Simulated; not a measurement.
# Si3H3Cl: results and run times by method

Si3H3Cl (SMILES Cl[SiH]1[Si][SiH2]1) has 7 atoms, and is taken here as neutral and with spin multiplicity 3, which need not be its ground state. A run at the PBE0/def2-TZVPD level (202 basis functions) needed 76 s, on 1 thread of an Intel Xeon at 2.5 GHz (Skylake/Cascade Lake). Every run below took under five minutes.

Neighbour distances: Si–Cl 2.08 Å, Si–Si 2.24 to 2.59 Å, Si–H 1.49 to 1.50 Å. Single point, computed with an electronic-structure code. Settings: def2-TZVPD (202 functions); unrestricted. PBE0 took 76 s on 1 thread of an Intel Xeon at 2.5 GHz (Skylake/Cascade Lake). Result: energy −1329.90751 hartree.

Another geometry was used too. Neighbour distances: Si–Cl 2.15 Å, Si–Si 2.32 to 2.43 Å, Si–H 1.47 Å. Single point, run with an electronic-structure code. Settings: def2-SVP (87 functions); unrestricted; no search from other starts. r²SCAN-D4 took 9.7 s on 1 thread of an Intel Xeon at 2.5 GHz (Skylake/Cascade Lake). Result: energy −1329.89153 hartree.

The PBE0/def2-TZVPD run was launched with `dft run input.yaml --threads 1 --pin off --max-ram 2610MiB --events-out events.jsonl --progress --plain --runs-dir runs`.

Each time is the wall time of a single run on a host shared with other jobs, which makes it rough. The program was a development build of December 2026, and later builds may differ in speed. Unless noted, its times include a search for a lower state from other starts. The results hold for the settings shown, and need not be converged.
